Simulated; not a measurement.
# The cost of calculations on SiPNH2

SiPNH2 (SMILES N1[SiH]=P1) has 5 atoms, and is taken here as neutral and with spin multiplicity 1. A run at the r²SCAN-D4/def2-SVP level (60 basis functions) finished in 3.6 s, on 1 thread of an Intel Xeon at 2.5 GHz (Skylake/Cascade Lake). Every run below took under ten seconds.

Neighbour distances include: Si–P 2.08 Å, P–N 1.97 Å, Si–N 1.72 Å, Si–H 1.45 Å. Single points, run with an electronic-structure code. Each run used 1 thread of an Intel Xeon at 2.5 GHz (Skylake/Cascade Lake).
- r²SCAN-D4 (def2-SVP, 60 functions; no search from other starts): 3.6 s; energy −686.37771 hartree
- HF (STO-3G, 25 functions): 0.76 s; energy −677.24679 hartree

No ratio is drawn from the two times, since the runs differ in settings. A busy host probably lengthened the run of r²SCAN-D4/def2-SVP.

The r²SCAN-D4/def2-SVP run was launched with `dft run input.yaml --threads 1 --pin off --max-ram 2610MiB --events-out events.jsonl --progress --plain --runs-dir runs`.

Times are wall-clock times, each measured once on a host shared with other jobs, which makes it rough. The times of the program are those of a development build of December 2026. Unless noted, its times include a search for a lower state from other starts. The results hold for the settings shown, and need not be converged.
